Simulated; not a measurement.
# Timings for C2H8FNOSn: PBE, CCSD(T) and more

C2H8FNOSn (SMILES C[N](C)[SnH]([OH])[F]) has 14 atoms, and is taken here as neutral and with spin multiplicity 1. A run at the CCSD(T)/def2-TZVPP level (317 basis functions) finished in 8.0 s, on one NVIDIA H100 GPU and 2 threads of an AMD EPYC 7R13 (Zen 3). Every run below took under ten seconds.

Neighbour distances include: Sn–F 1.92 Å, Sn–O 1.95 Å, Sn–N 2.00 Å, C–N 1.44 Å. Single points, run with an electronic-structure code. Settings: core potential. Each one ran with one NVIDIA H100 GPU and 2 threads of an AMD EPYC 7R13 (Zen 3).

| Method | Basis | Energy (hartree) | Correlation energy (hartree) | HOMO–LUMO gap (eV) | Dipole (D) | Wall time | Notes |
| --- | --- | --- | --- | --- | --- | --- | --- |
| PBE-D4 | def2-TZVPP (317 functions) | −524.96910 | – | 3.52 | 2.68 | 2.3 s | also forces |
| r²SCAN-D4 | def2-TZVPP (317 functions) | −525.24251 | – | 4.07 | 2.77 | 2.6 s | also forces |
| PBE0-D4 | def2-TZVPP (317 functions) | −524.99107 | – | 5.86 | – | 1.9 s |  |
| ωB97M-V | def2-TZVPP (317 functions) | −525.15183 | – | 10.05 | 2.79 | 3.6 s | also forces |
| ωB97X-V | def2-TZVPP (317 functions) | −525.20234 | – | 10.39 | – | 2.7 s |  |
| B2PLYP | def2-TZVPP (317 functions) | −524.88790 | – | – | – | 2.7 s | 9 frozen orbitals |
| MP2 | def2-QZVPP (607 functions) | −524.36138 | −1.68290 | – | – | 3.7 s | 9 frozen orbitals |
| CCSD(T) | def2-TZVPP (317 functions) | −524.12143 | −1.46146 | – | – | 8.0 s | 9 frozen orbitals |

No ratio to PBE-D4/def2-TZVPP is drawn for the higher levels, because of different settings or a GPU on a shared host.

The CCSD(T)/def2-TZVPP run was launched with `dft run in.yaml --threads 2 --pin off --events-out ev --progress --plain --max-ram 22528MiB --backend cuda --devices 0, --max-vram 18GiB`.

Each time is the wall time of a single run on a host shared with other jobs, which makes it rough. Other jobs may have used the GPU too. The program was a development build of December 2026, and later builds may differ in speed. Unless noted, its times include a search for a lower state from other starts. Results belong to these settings; their convergence is not shown here.
